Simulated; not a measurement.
# How long does r²SCAN take for CHBr2F?

CHBr2F (SMILES Br.F[C]Br) has 5 atoms, and is taken here as neutral and with spin multiplicity 1. A run at the r²SCAN-D4/def2-SVP level (97 basis functions) took 1.1 s, on 2 threads of an Intel Xeon 6975P-C (Granite Rapids). Every run below took under ten seconds.

Neighbour distances: C–Br 1.88 Å, C–F 1.31 Å, Br–H 1.40 Å. No bond of normal length joins CBrF and HBr, which come within 2.58 Å. Single points, run with an electronic-structure code. Hardware for each run: 2 threads of an Intel Xeon 6975P-C (Granite Rapids).

| Method | Basis | Energy (hartree) | Wall time | Notes |
| --- | --- | --- | --- | --- |
| r²SCAN-D4 | def2-SVP (97 functions) | −5285.93110 | 1.1 s | no search from other starts |
| HF | STO-3G (47 functions) | −5225.22842 | 0.18 s |  |

No cost ratio is given, since the runs differ in settings.

The r²SCAN-D4/def2-SVP run was launched with `dft run input.yaml --threads 2 --pin off --max-ram 4350MiB --events-out events.jsonl --progress --plain --runs-dir runs`.

Times are wall-clock times, each measured once on a host shared with other jobs, which makes it rough. The program was a development build of December 2026, and later builds may differ in speed. Unless noted, its times include a search for a lower state from other starts. Results belong to these settings; their convergence is not shown here.
